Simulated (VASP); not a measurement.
Be5ZnO6 at 2 levels of theory: results, times and hardware

The system is an interface cell of composition Be5ZnO6. A run at the HSE06 level (12 atoms, 4×4×1 k mesh) needed 7.8 min in VASP, with 1 MPI rank on an Intel Xeon (Emerald Rapids).

Cell: 12 atoms, edges of 3.230, 3.230 and 11.281 Å, angles of 90°, 90° and 120°. Single points with forces and stress, computed with VASP 6.6.1. Settings: plane waves to 520 eV with PAW (Be, O, Zn); no spin polarisation. Each run used 1 MPI rank on an Intel Xeon (Emerald Rapids).

Method  k mesh  Gap (eV)  Largest force (eV/Å)  Wall time  Notes
PBEsol  6×6×1   2.66      0.082                 36 s
HSE06   4×4×1   4.50      0.243                 7.8 min    PRECFOCK = Fast; also fields on a grid

No ratio is drawn from the two times, since the runs differ in settings. The time of HSE06 includes a first step with PBE, which took 25 s.

Each step of the HSE06 run was launched with:
    mpirun -np 1 vasp_std > vasp.out

Each time is the wall time of a single run on a shared host, where other jobs can slow it. Gaps lie between the cell's highest filled and lowest empty level on the k mesh. Results belong to these settings; their convergence is not shown here.
